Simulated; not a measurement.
# The cost of calculations on C2H10N2Si3

C2H10N2Si3 (SMILES C[SiH2]N([SiH3])[SiH2]C#N) has 17 atoms, and is taken here as neutral and with spin multiplicity 3, which need not be its ground state. A run at the PBE0/def2-SVPD level (232 basis functions) needed 14 s, on 4 threads of an Intel Xeon Platinum 8259CL (Cascade Lake). Every run below took under a minute.

Neighbour distances include: Si–N 1.73 to 1.77 Å, Si–C 1.87 Å, C–N 1.16 Å, Si–H 1.49 to 1.50 Å. Single point, computed with an electronic-structure code. Settings: def2-SVPD (232 functions); unrestricted. PBE0 took 14 s on 4 threads of an Intel Xeon Platinum 8259CL (Cascade Lake). Result: energy −1059.06953 hartree.

Another geometry was used too. Neighbour distances include: Si–N 1.73 to 1.76 Å, Si–C 1.87 to 1.89 Å, C–N 1.15 Å, Si–H 1.46 to 1.47 Å. Single point, computed with an electronic-structure code. Settings: def2-SVP (160 functions); unrestricted; no search from other starts. r²SCAN-D4 took 4.2 s on 4 threads of an Intel Xeon Platinum 8259CL (Cascade Lake). Result: energy −1059.46906 hartree.

The PBE0/def2-SVPD run was launched with `dft run input.yaml --threads 4 --pin off --max-ram 7830MiB --events-out events.jsonl --progress --plain --runs-dir runs`.

Times are wall-clock times, each measured once on a shared host, where other jobs can slow it. The times of the program are those of a development build of December 2026. Unless noted, its times include a search for a lower state from other starts. The results hold for the settings shown, and need not be converged.
